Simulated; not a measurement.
# LaAuSb2 at 3 levels of theory: results, times and hardware

The system is a crystal of composition LaAuSb2. A relaxation of cell and atoms at the r²SCAN level (8 atoms, 7×7×3 k mesh) finished in 1.8 min, on 2 threads of an Intel Xeon Platinum 8488C (Sapphire Rapids).

Starting cell: 8 atoms, space group P4/nmm, edges of 4.436, 4.436 and 10.432 Å, angles of 90°, 25.66 Å³ per atom. Relaxations of cell and atoms, computed with an electronic-structure code. Settings: no spin polarisation.
- PBE (plane waves to 420 eV with PAW; 8×8×4 mesh; also fields on a grid): 82 s on 4 threads of an Arm Neoverse V2; relaxed volume 26.60 Å³/atom, no gap
- PBEsol (plane waves to 420 eV with PAW; 8×8×4 mesh; also fields on a grid): 2.4 min on 4 threads of an Intel Xeon at 2.5 GHz (Skylake/Cascade Lake); relaxed volume 25.31 Å³/atom, no gap
- r²SCAN (plane waves to 500 eV with PAW (an earlier set); 7×7×3 mesh): 1.8 min on 2 threads of an Intel Xeon Platinum 8488C (Sapphire Rapids); relaxed volume 26.51 Å³/atom, no gap

No ratio to PBE is drawn for r²SCAN, since the runs differ in hardware and settings.

The r²SCAN run was launched with `dft run input.yaml --threads 2 --pin off --max-ram 5632MiB --backend cpu --events-out ev --progress --plain --runs-dir out`.

Times are wall-clock times, each measured once on a shared host, where other jobs can slow it. The times of the program are those of a development build of December 2026. The results hold for the settings shown, and need not be converged.
